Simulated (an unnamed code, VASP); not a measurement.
# The cost of calculations on BaS

The system is a crystal of composition BaS. A run at the G₀W₀@PBE level (4 atoms, 6×6×2 k mesh) needed 11 min in the unnamed code, on 2 threads of an Intel Xeon at 2.5 GHz (Skylake/Cascade Lake).

Cell: 4 atoms, space group P6_3/mmc, edges of 4.442, 4.442 and 7.789 Å, angles of 90°, 90° and 120°, 33.28 Å³ per atom. Single points, computed with the unnamed code. Settings: no spin polarisation. Each one ran with 2 threads of an Intel Xeon at 2.5 GHz (Skylake/Cascade Lake).

| Method | Basis | k mesh | Gap (eV) | Pressure (GPa) | Wall time | Notes |
| --- | --- | --- | --- | --- | --- | --- |
| PBE | PAW, 420 eV | 6×6×4 | 2.42 | 0.1 | 13 s | also forces, stress and bands on a path |
| r²SCAN | PAW, 500 eV | 6×6×4 | 2.80 | 0.0 | 14 s | also forces, stress and bands on a path |
| HSE06 | PAW, 420 eV | 6×6×2 | 3.37 | −0.3 | 5.4 min | also forces, stress, bands on a path and fields on a grid |
| PBE0 | PAW, 420 eV | 6×6×2 | 4.07 | −0.3 | 5.2 min | also forces, stress and bands on a path |
| G₀W₀@PBE | PAW, 420 eV | 6×6×2 | 3.69 | – | 11 min | 397 empty bands; screening to 120 eV; contour deformation |

No ratio to PBE is drawn for the higher levels, since the runs differ in settings. The 3.69 eV of G₀W₀@PBE is a quasiparticle gap; its starting point has 2.42 eV.

Starting cell: 4 atoms, space group P6_3/mmc, edges of 5.384, 5.384 and 6.382 Å, angles of 90°, 90° and 120°, 40.06 Å³ per atom. Relaxations of cell and atoms, run with VASP 6.6.1. Settings: plane waves to 600 eV with PAW (Ba_sv, S); a 6×6×4 k mesh; no spin polarisation.

| Method | Relaxed volume (Å³/atom) | Gap (eV) |
| --- | --- | --- |
| LDA | 37.86 | 2.18 |
| r²SCAN | 40.52 | 2.84 |

The cell relaxes to 40.52 Å³ per atom with r²SCAN, against 37.86 with LDA.

The G₀W₀@PBE run was launched with `dft run input.yaml --threads 2 --pin off --max-ram 2211MiB --backend cpu --events-out ev --progress --plain --runs-dir out`.

Times are wall-clock times, each measured once on a host shared with other jobs, which makes it rough. The times of the unnamed code are those of a development build of December 2026. Gaps are read on the k mesh, which can miss the band edges. The results hold for the settings shown, and need not be converged.
